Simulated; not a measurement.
# What HF and r²SCAN cost for CGaOSi

CGaOSi (SMILES O=[Si]=[C][Ga]) has 4 atoms, and is taken here as neutral and with spin multiplicity 2. A run at the r²SCAN-D4/def2-SVP level (78 basis functions) finished in 2.9 s, on 1 thread of an Intel Xeon Platinum 8375C (Ice Lake). Every run below took under a minute.

Neighbour distances: Ga–C 2.05 Å, Si–O 1.51 Å, Si–C 1.76 Å. Single points, computed with an electronic-structure code. Settings: unrestricted. Each one ran with 1 thread of an Intel Xeon Platinum 8375C (Ice Lake).
- r²SCAN-D4 (def2-SVP, 78 functions; no search from other starts): 2.9 s; energy −2327.03427 hartree
- HF (STO-3G, 37 functions): 13 s; energy −2297.64206 hartree

No ratio is drawn from the two times, since the runs differ in settings. ⟨S²⟩ of the unrestricted determinant reaches 2.59, against 0.75 for a pure spin state.

The r²SCAN-D4/def2-SVP run was launched with `dft run input.yaml --threads 1 --pin off --max-ram 2610MiB --events-out events.jsonl --progress --plain --runs-dir runs`.

Times are wall-clock times, each measured once on a shared host, where other jobs can slow it. The times of the program are those of a development build of December 2026. Unless noted, its times include a search for a lower state from other starts. Results belong to these settings; their convergence is not shown here.
